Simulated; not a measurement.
What HF and r²SCAN cost for C3H5BrOSi

C3H5BrOSi (SMILES Br[SiH2]OC1=CC1) has 11 atoms, and is taken here as neutral and with spin multiplicity 1. A run at the r²SCAN-D4/def2-SVP level (131 basis functions) finished in 2.0 s, on 4 threads of an Arm Neoverse V1. Every run below took under ten seconds.

Neighbour distances include: Si–Br 2.21 Å, Si–O 1.62 Å, C–O 1.32 Å, C–C 1.30 to 1.52 Å. Single points, computed with an electronic-structure code. Each one ran with 4 threads of an Arm Neoverse V1.

Method     Basis                     Energy (hartree)  Wall time  Notes
r²SCAN-D4  def2-SVP (131 functions)  −3055.48504       2.0 s      no search from other starts
HF         STO-3G (52 functions)     −3019.18508       0.22 s

No ratio is drawn from the two times, since the runs differ in settings.

The r²SCAN-D4/def2-SVP run was launched with:
    dft run input.yaml --threads 4 --pin off --max-ram 7830MiB --events-out events.jsonl --progress --plain --runs-dir runs

Times are wall-clock times, each measured once on a host shared with other jobs, which makes it rough. The times of the program are those of a development build of December 2026. Unless noted, its times include a search for a lower state from other starts. The results hold for the settings shown, and need not be converged.
